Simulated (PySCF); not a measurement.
# What B97-2 and ωB97X cost for C5H9N2

C5H9N2 (SMILES CC1=NC=C[NH+]1C) has 16 atoms, and is taken here with a charge of +1 and with spin multiplicity 1. A run at the ωB97X-D3(BJ)/def2-TZVP level (271 basis functions) needed 25 s in PySCF, on 1 thread of an Arm Neoverse V2. Every run below took under a minute.

Neighbour distances: C–N 1.27 to 1.52 Å, C–C 1.34 to 1.47 Å, N–H 1.03 Å, C–H 1.09 to 1.10 Å. Single points, computed with PySCF 2.14.0 (with in-house routines). Settings: density fitting. Each run used 1 thread of an Arm Neoverse V2.

| Method | Basis | Energy (hartree) | HOMO–LUMO gap (eV) | Wall time |
| --- | --- | --- | --- | --- |
| B97-2 | def2-SVP (143 functions) | −304.83400 | 5.77 | 5.7 s |
| ωB97X-D3(BJ) | def2-TZVP (271 functions) | −305.40909 | 10.62 | 25 s |

No ratio is drawn from the two times, since the runs differ in settings.

Each time is the wall time of a single run on a shared host, where other jobs can slow it. Results belong to these settings; their convergence is not shown here.
